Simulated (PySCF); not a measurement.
C9H10 at 2 levels of theory: results, times and hardware

C9H10 (SMILES CC1=CC=CC=CC=C1) has 19 atoms, and is taken here as neutral and with spin multiplicity 1. An NMR calculation at the PBE0/pcSseg-1 level (203 basis functions) took 29 s in PySCF, on 1 thread of an Arm Neoverse V1. Every run below took under a minute.

Neighbour distances: C–C 1.33 to 1.50 Å, C–H 1.08 to 1.09 Å. NMR calculations, computed with PySCF 2.14.0 (with in-house routines). Settings: pcSseg-1 (203 functions); density fitting. Hardware for each run: 1 thread of an Arm Neoverse V1.

Method  Mean C shielding (ppm)  Mean H shielding (ppm)  HOMO–LUMO gap (eV)  Wall time
B97-D   57.9                    27.05                   3.44                49 s
PBE0    58.2                    26.88                   5.35                29 s

With matching settings and hardware, PBE0 took about 0.60 times as long as B97-D. A ratio under one can come from fewer iterations or a quieter host.

Times are wall-clock times, each measured once on a shared host, where other jobs can slow it. Results belong to these settings; their convergence is not shown here.
